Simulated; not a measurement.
# How long does r²SCAN take for MgCu?

The system is a periodic cell of composition MgCu. A run at the r²SCAN level (4 atoms, 8×12×8 k mesh) finished in 95 s, on 1 thread of an Arm Neoverse V1. Every run below took under five minutes.

Cell: 4 atoms, edges of 4.418, 3.097 and 4.421 Å, angles of 90°, 90.1° and 90°, 15.12 Å³ per atom. Single points with forces and stress, computed with an electronic-structure code. Settings: no spin polarisation.
- PBE (plane waves to 420 eV with PAW; 10×12×10 mesh; also analysis of states): 1.7 min on 1 thread of an Arm Neoverse V2; no gap, pressure 2.8 GPa, largest force 0.042 eV/Å
- r²SCAN (plane waves to 500 eV with PAW; 8×12×8 mesh; also Bader charges and fields on a grid): 95 s on 1 thread of an Arm Neoverse V1; no gap, pressure 0.3 GPa, largest force 0.053 eV/Å

No cost ratio is given, since the runs differ in hardware and settings.

The r²SCAN run was launched with `dft run input.yaml --threads 1 --pin off --max-ram 2560MiB --backend cpu --events-out ev --progress --plain --runs-dir out`.

Each time is the wall time of a single run on a shared host, where other jobs can slow it. The program was a development build of December 2026, and later builds may differ in speed. Results belong to these settings; their convergence is not shown here.
